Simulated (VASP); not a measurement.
# Ru2Rh at 2 levels of theory: results, times and hardware

The system is a slab of composition Ru2Rh. A run at the r²SCAN level (3 atoms, 15×15×1 k mesh) took 9.5 min in VASP, with 1 MPI rank on an AMD EPYC (Zen 3). Every run below took under ten minutes.

Cell: 3 atoms, edges of 2.721, 2.721 and 20.296 Å, angles of 90°, 90° and 120°. Single point with forces and stress, computed with VASP 6.6.1. Settings: plane waves to 520 eV with PAW (Rh_pv, Ru_pv); a 14×14×1 k mesh; no spin polarisation. PBE took 3.2 min with 1 MPI rank on an Intel Xeon Platinum 8259CL (Cascade Lake). Result: no gap, largest force 0.587 eV/Å.

The forces show that the atoms are well away from equilibrium.

Another structure of this composition: 3 atoms, edges of 2.703, 2.703 and 20.264 Å, angles of 90°, 90° and 120°. Single point with forces, stress and fields on a grid, computed with VASP 6.6.1. Settings: plane waves to 440 eV with PAW (Rh_pv, Ru_pv); a 15×15×1 k mesh; no spin polarisation. r²SCAN took 9.5 min with 1 MPI rank on an AMD EPYC (Zen 3). Result: no gap, largest force 0.678 eV/Å.

The forces show that the atoms are well away from equilibrium. The time of r²SCAN includes a first step with PBE, which took 2.4 min.

Each step of the r²SCAN run was launched with `mpirun -np 1 vasp_std > vasp.out`.

Times are wall-clock times, each measured once on a shared host, where other jobs can slow it. The results hold for the settings shown, and need not be converged.
